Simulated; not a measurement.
# The cost of calculations on Ba8Hf7ZnO24

The system is a supercell of composition Ba8Hf7ZnO24. A run at the HSE06 level (40 atoms, 1×1×1 shifted k mesh) took 22 s, on one NVIDIA GB200 GPU and 8 threads of an Arm Neoverse V2.

Cell: 40 atoms, edges of 8.315 Å, angles of 90°, 14.37 Å³ per atom. Single points with forces, populations and analysis of states, run with an electronic-structure code. Settings: a 1×1×1 shifted k mesh; spin-polarised; symmetry off. Each run used one NVIDIA GB200 GPU and 8 threads of an Arm Neoverse V2.

| Method | Basis | Gap (eV) | Largest force (eV/Å) | Net moment (μB) | Wall time |
| --- | --- | --- | --- | --- | --- |
| r²SCAN | PAW, 500 eV | 0.19 | 0.137 | 2.00 | 4.3 s |
| HSE06 | PAW, 420 eV | 1.04 | 0.172 | 2.00 | 22 s |

No ratio is drawn from the two times, since the runs differ in settings. At one k point in this cell, the results of HSE06 may be off.

Starting cell: 40 atoms, edges of 8.315 Å, angles of 90°, 14.37 Å³ per atom. Its atoms' positions may differ from those above. Relaxation of the atoms, run with an electronic-structure code. Further output: populations and analysis of states. Settings: plane waves to 420 eV with PAW; a 1×1×1 shifted k mesh; spin-polarised; symmetry off. HSE06 took 38 s on one NVIDIA GB200 GPU and 8 threads of an Arm Neoverse V2. Result: gap 1.16 eV, net moment 2.00 μB.

At one k point in this cell, the results of HSE06 may be off.

The HSE06 (single point) run was launched with `dft run in.yaml --threads 8 --pin off --max-ram 118750MiB --runs-dir r --events-out ev --progress --plain --backend cuda --devices 0, --max-vram 170GiB`.

Each time is the wall time of a single run on a host shared with other jobs, which makes it rough. Other jobs may have used the GPU too. The program was a development build of December 2026, and later builds may differ in speed. With spin, its times can include a search for a lower state. Gaps lie between the cell's highest filled and lowest empty level on the k mesh. The 1×1×1 mesh is coarse, and a denser one would cost more. Results belong to these settings; their convergence is not shown here.
